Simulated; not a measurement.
# Mo17GaS36 at 3 levels of theory: results, times and hardware

The system is a supercell of composition Mo17GaS36 with a charge of +1 per cell. A run at the HSE06 level (54 atoms, 1×1×1 shifted k mesh) needed 14 s, on one NVIDIA H100 GPU and 2 threads of an AMD EPYC 7R13 (Zen 3), building on an earlier run. Every run below took under a minute.

Cell: 54 atoms, edges of 9.367, 9.367 and 12.083 Å, angles of 90°, 90° and 120°, 17.00 Å³ per atom. Single points with forces, computed with an electronic-structure code. Settings: a 1×1×1 shifted k mesh; no spin polarisation. Each one ran with one NVIDIA H100 GPU and 2 threads of an AMD EPYC 7R13 (Zen 3).

| Method | Basis | Gap (eV) | Largest force (eV/Å) | Wall time | Notes |
| --- | --- | --- | --- | --- | --- |
| PBE | PAW (an earlier set), 550 eV | 0.21 | 0.017 | 7.4 s |  |
| r²SCAN | PAW (an earlier set), 500 eV | 0.26 | 0.272 | 5.0 s |  |
| HSE06 | PAW (an earlier set), 420 eV | – | 0.615 | 14 s | started from an earlier run; also populations and analysis of states |

No ratio to PBE is drawn for r²SCAN or HSE06, since the runs differ in settings. At one k point in this cell, the results of HSE06 may be off.

Times are wall-clock times, each measured once on a host shared with other jobs, which makes it rough. Other jobs may have used the GPU too. The program was a development build of December 2026, and later builds may differ in speed. Gaps lie between the cell's highest filled and lowest empty level on the k mesh. The 1×1×1 mesh is coarse, and a denser one would cost more. Results belong to these settings; their convergence is not shown here.
